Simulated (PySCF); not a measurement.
# What PBE and PBE0 cost for C2H3CeO2

C2H3CeO2 has 8 atoms, and is taken here with a charge of +3 and with spin multiplicity 1. A run at the PBE0 level (101 basis functions) finished in 5.1 s in PySCF, on 2 threads of an Arm Neoverse V1, building on an earlier run. Every run below took under ten seconds.

Neighbour distances include: Ce–O 2.07 Å, Ce–C 2.59 Å, C–O 1.35 Å, C–C 1.42 Å. Single points with forces, computed with PySCF 2.14.0. Settings: Ce lcecp-2-SVP with ECP46, O def2-SVP, C def2-SVP, H def2-SVP (101 functions); density fitting; started from an earlier run. Each one ran with 2 threads of an Arm Neoverse V1.

| Method | Energy (hartree) | HOMO–LUMO gap (eV) | Wall time |
| --- | --- | --- | --- |
| BLYP | −265.45325 | 2.63 | 6.8 s |
| PBE | −265.30253 | 2.71 | 6.8 s |
| M06-L | −265.50605 | 3.06 | 9.3 s |
| PBE0 | −265.26275 | 4.58 | 5.1 s |

No ratio to PBE is drawn for M06-L or PBE0, because of a start from an earlier run.

The PBE0 run was launched with `OMP_NUM_THREADS=2 python run.py`.

Times are wall-clock times, each measured once on a host shared with other jobs, which makes it rough. Results belong to these settings; their convergence is not shown here.
